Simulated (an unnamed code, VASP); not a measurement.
# Timings for CH2O2: PBE, HSE06 and more

The system is CH2O2 in a periodic box. A run at the HSE06-D3(BJ) level (5 atoms, 1×1×1 k mesh) finished in 3.8 s in the unnamed code, on one NVIDIA H100 GPU and 2 threads of an AMD EPYC 7R13 (Zen 3).

Cell: 5 atoms, edges of 12.690, 13.190 and 13.690 Å, angles of 90°. Single points, run with the unnamed code. Settings: a 1×1×1 k mesh; no spin polarisation. Each run used one NVIDIA H100 GPU and 2 threads of an AMD EPYC 7R13 (Zen 3).

| Method | Basis | Gap (eV) | Largest force (eV/Å) | Wall time | Notes |
| --- | --- | --- | --- | --- | --- |
| PBE | PAW, 420 eV | 5.28 | 0.004 | 2.1 s | also forces |
| PBEsol | PAW, 420 eV | 5.25 | 0.369 | 2.0 s | also forces |
| r²SCAN | PAW, 500 eV | 5.89 | 0.853 | 3.8 s | also forces |
| HSE06-D3(BJ) | PAW, 420 eV | 7.27 | – | 3.8 s |  |

No ratio to PBE is drawn for r²SCAN or HSE06-D3(BJ), since the runs differ in settings. From PBE to HSE06-D3(BJ) the gap goes from 5.28 to 7.27 eV.

The cell is the same as above. Single points with forces and stress, computed with VASP 6.6.1. Settings: a 1×1×1 k mesh; no spin polarisation. Hardware for each run: 1 MPI rank on an Intel Xeon Platinum 8375C (Ice Lake).

| Method | Basis | Gap (eV) | Largest force (eV/Å) |
| --- | --- | --- | --- |
| PBE | PAW (C, H, O), 520 eV | 5.28 | 0.546 |
| r²SCAN | PAW (C, H, O), 580 eV | 5.88 | 0.351 |
| HSE06-D3(BJ) | PAW (C, H, O), 520 eV | 7.27 | 0.693 |

The gap is 1.99 eV wider with HSE06-D3(BJ) than with PBE.

Another structure of this composition, at the start: 5 atoms, edges of 11.000, 11.500 and 12.000 Å, angles of 90°. Relaxations of the atoms, computed with the unnamed code. Further output: fields on a grid. Settings: a 1×1×1 k mesh; no spin polarisation. Each run used 12 threads of an Intel Xeon at 2.7 GHz.

| Method | Basis | Gap (eV) | Wall time |
| --- | --- | --- | --- |
| PBE-D3(BJ) | PAW, 420 eV | 5.28 | 11 s |
| r²SCAN | PAW, 500 eV | 5.98 | 55 s |

No ratio is drawn from the two times, since the runs differ in settings.

The r²SCAN (unnamed code, relaxation) run was launched with `dft run input.yaml --threads 12 --pin off --max-ram 20480MiB --backend cpu --events-out ev --progress --plain --runs-dir out`.

Times are wall-clock times, each measured once on a host shared with other jobs, which makes it rough. Other jobs may have used the GPU too. The times of the unnamed code are those of a development build of December 2026. Gaps lie between the cell's highest filled and lowest empty level on the k mesh. The results hold for the settings shown, and need not be converged.
